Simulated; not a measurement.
# How long does PBE0 take for BSiNH5?

BSiNH5 (SMILES B=[NH+][SiH3]) has 8 atoms, and is taken here with a charge of +1 and with spin multiplicity 3, which need not be its ground state. A run at the PBE0/def2-TZVPD level (162 basis functions) needed 4.8 s, on 1 thread of an Intel Xeon 6975P-C (Granite Rapids).

Neighbour distances include: Si–N 1.88 Å, B–N 1.31 Å, Si–H 1.48 Å, N–H 1.03 Å. Single point, computed with an electronic-structure code. Settings: def2-TZVPD (162 functions); unrestricted. PBE0 took 4.8 s on 1 thread of an Intel Xeon 6975P-C (Granite Rapids). Result: energy −371.45084 hartree.

Another geometry was used too. Neighbour distances include: Si–N 1.93 Å, B–N 1.28 Å, Si–H 1.46 Å, N–H 1.01 Å. Single point, computed with an electronic-structure code. Settings: def2-SVP (71 functions); unrestricted; no search from other starts. r²SCAN-D4 took 1.5 s on 1 thread of an Intel Xeon 6975P-C (Granite Rapids). Result: energy −371.40084 hartree.

The PBE0/def2-TZVPD run was launched with `dft run input.yaml --threads 1 --pin off --max-ram 2610MiB --events-out events.jsonl --progress --plain --runs-dir runs`.

Times are wall-clock times, each measured once on a host shared with other jobs, which makes it rough. The program was a development build of December 2026, and later builds may differ in speed. Unless noted, its times include a search for a lower state from other starts. The results hold for the settings shown, and need not be converged.
